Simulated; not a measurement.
# Timings for C23H22N2S4: PBE and PBE0

C23H22N2S4 has 51 atoms, and is taken here with a charge of +1 and with spin multiplicity 2. A run at the PBE0-D4/def2-TZVP level (1055 basis functions) took 31 s, on one NVIDIA H100 GPU and 2 threads of an AMD EPYC 7R13 (Zen 3). Every run below took under a minute.

Neighbour distances: C–S 1.75 to 1.77 Å, C–N 1.18 to 1.45 Å, C–C 1.40 to 1.50 Å, C–H 1.10 to 1.12 Å. Single points, run with an electronic-structure code. Settings: def2-TZVP (1055 functions); unrestricted; no search from other starts; density fitting. Hardware for each run: one NVIDIA H100 GPU and 2 threads of an AMD EPYC 7R13 (Zen 3).
- PBE-D4 (started from an earlier run): 13 s; energy −2590.28500 hartree
- PBE0-D4: 31 s; energy −2590.46201 hartree

No ratio is drawn from the two times, since the runs differ in settings.

The PBE0-D4 run was launched with `dft run in.yaml --threads 2 --pin off --events-out ev --progress --plain --max-ram 32768MiB --backend cuda --devices 0, --max-vram 18GiB`.

Each time is the wall time of a single run on a host shared with other jobs, which makes it rough. Other jobs may have used the GPU too. The program was a development build of December 2026, and later builds may differ in speed. Results belong to these settings; their convergence is not shown here.
